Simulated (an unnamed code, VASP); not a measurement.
# Y2AsN: results and run times by method

The system is a crystal of composition Y2AsN. A run at the HSE06 level (4 atoms, 4×4×2 k mesh) took 15 min in VASP, with 1 MPI rank on an Intel Xeon Platinum 8488C (Sapphire Rapids).

Cell: 4 atoms, space group P4/mmm, edges of 3.835, 3.835 and 5.448 Å, angles of 90°, 20.03 Å³ per atom. Single points with forces and stress, run with VASP 6.6.1. Settings: no spin polarisation.

| Method | Basis | k mesh | Gap (eV) | Pressure (GPa) | Wall time | Hardware | Notes |
| --- | --- | --- | --- | --- | --- | --- | --- |
| PBE | PAW (As, N, Y_sv), 600 eV | 6×6×4 | none | 0.3 | 46 s | 1 MPI rank, Intel Xeon (Emerald Rapids) |  |
| r²SCAN | PAW (As, N, Y_sv), 520 eV | 6×6×4 | none | 0.0 | 3.9 min | 1 MPI rank, Intel Xeon Platinum 8259CL (Cascade Lake) |  |
| HSE06 | PAW (As, N, Y_sv), 520 eV | 4×4×2 | none | −0.9 | 15 min | 1 MPI rank, Intel Xeon Platinum 8488C (Sapphire Rapids) | also fields on a grid |

No ratio to PBE is drawn for r²SCAN or HSE06, since the runs differ in hardware and settings. The times of r²SCAN and HSE06 include a first step with PBE, which took 46 s and 22 s.

Starting cell: 4 atoms, space group P4/mmm, edges of 3.836, 3.836 and 5.460 Å, angles of 90°, 20.09 Å³ per atom. Relaxation of cell and atoms, run with the unnamed code. Settings: plane waves to 500 eV with PAW; a 6×6×4 k mesh; no spin polarisation; r²SCAN. Result: relaxed volume 20.03 Å³/atom, no gap.

Each step of the HSE06 run was launched with `mpirun -np 1 vasp_std > vasp.out`.

Each time is the wall time of a single run on a shared host, where other jobs can slow it. The 4×4×2 mesh is coarse, and a denser one would cost more. The results hold for the settings shown, and need not be converged.
